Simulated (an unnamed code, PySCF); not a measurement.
# The cost of calculations on C2H3O2

C2H3O2 (SMILES CC(=O)[O-]) has 7 atoms, and is taken here with a charge of −1 and with spin multiplicity 1.

Neighbour distances: C–O 1.24 Å, C–C 1.59 Å, C–H 1.09 Å. Single points, run with PySCF 2.14.0.

| Method | Basis | Energy (hartree) | Correlation energy (hartree) | HOMO–LUMO gap (eV) | Wall time | Hardware | Notes |
| --- | --- | --- | --- | --- | --- | --- | --- |
| PBE | aug-cc-pVDZ (119 functions) | −228.30502 | – | 2.45 | 27 s | 1 thread, Arm Neoverse V1 |  |
| revPBE | aug-cc-pVDZ (119 functions) | −228.49482 | – | 2.30 | 27 s | 1 thread, Arm Neoverse V1 |  |
| TPSS | aug-cc-pVDZ (119 functions) | −228.58848 | – | 2.57 | 65 s | 1 thread, Arm Neoverse V1 |  |
| r²SCAN | aug-cc-pVDZ (119 functions) | −228.43863 | – | 3.23 | 64 s | 1 thread, Arm Neoverse V1 |  |
| HF | 3-21G (42 functions) | −225.93254 | – | 16.02 | 0.68 s | 1 thread, Arm Neoverse V1 |  |
| B3LYP | aug-cc-pVDZ (119 functions) | −228.56085 | – | 3.99 | 28 s | 1 thread, Arm Neoverse V1 |  |
| BHLYP | aug-cc-pVDZ (119 functions) | −228.42854 | – | 6.16 | 26 s | 1 thread, Arm Neoverse V1 |  |
| PBE0 | aug-cc-pVDZ (119 functions) | −228.30504 | – | 4.41 | 27 s | 1 thread, Arm Neoverse V1 |  |
| B2PLYP | aug-cc-pVDZ (119 functions) | −228.35626 | – | – | 26 s | 1 thread, Arm Neoverse V1 | 4 frozen orbitals |
| MP2 | def2-SVP (71 functions) | −227.68746 | −0.63651 | – | 12 s | 1 thread, Intel Xeon at 2.5 GHz (Skylake/Cascade Lake) | 4 frozen orbitals; also forces |
| G₀W₀@B1LYP | 6-31+G* (78 functions) | – | – | 8.05 | 6.0 s | 1 thread, Intel Xeon 6975P-C (Granite Rapids) |  |
| CCSD(T) | aug-cc-pVDZ (119 functions) | −228.00527 | −0.73023 | – | 2.6 min | 1 thread, Arm Neoverse V1 | 4 frozen orbitals |

With matching settings and hardware, PBE0/aug-cc-pVDZ took about as long as PBE/aug-cc-pVDZ, B2PLYP/aug-cc-pVDZ about as long and CCSD(T)/aug-cc-pVDZ about 5.7 times as long. No ratio to PBE/aug-cc-pVDZ is drawn for MP2/def2-SVP or G₀W₀@B1LYP/6-31+G*, since the runs differ in hardware and settings. The highest filled level lies above zero in at least one run, where the extra charge is then held only by the finite basis. The GW gap is that between quasiparticle levels.

Another geometry was used too. Neighbour distances: C–O 1.25 Å, C–C 1.55 Å, C–H 1.09 to 1.10 Å. Single points, run with the unnamed code. Each run used 4 threads of an Arm Neoverse V1.

| Method | Basis | Energy (hartree) | Correlation energy (hartree) | HOMO–LUMO gap (eV) | Notes |
| --- | --- | --- | --- | --- | --- |
| LDA | def2-TZVPPD (205 functions) | −226.83742 | – | 3.42 |  |
| B97M-V | def2-TZVPPD (205 functions) | −228.57717 | – | 3.69 |  |
| HSE06-D4 | def2-TZVPPD (205 functions) | −228.35958 | – | 4.63 |  |
| PBE-QIDH | def2-TZVPPD (205 functions) | −228.33294 | – | – | 4 frozen orbitals |
| MP2 | def2-QZVPPD (357 functions) | −228.21868 | −0.87219 | – | 4 frozen orbitals |
| RPA@PBE | def2-TZVPPD (205 functions) | −228.54883 | −1.26271 | – | 4 frozen orbitals |
| CCSD(T) | def2-TZVPPD (205 functions) | −228.19753 | −0.86041 | – | 4 frozen orbitals |

The highest filled level lies above zero in at least one run, where the extra charge is then held only by the finite basis.

Neighbour distances at the start: C–O 1.23 to 1.29 Å, C–C 1.52 Å, C–H 1.09 Å. Geometry optimisation, computed with the unnamed code. Settings: def2-TZVPD (181 functions), PBE0-D4. Result: energy −228.37010 hartree.

The CCSD(T)/def2-TZVPPD run was launched with `dft run in.yaml --threads 4 --pin off --events-out ev --progress --plain --max-ram 10444MiB`.

Each time is the wall time of a single run on a host shared with other jobs, which makes it rough. Results belong to these settings; their convergence is not shown here.
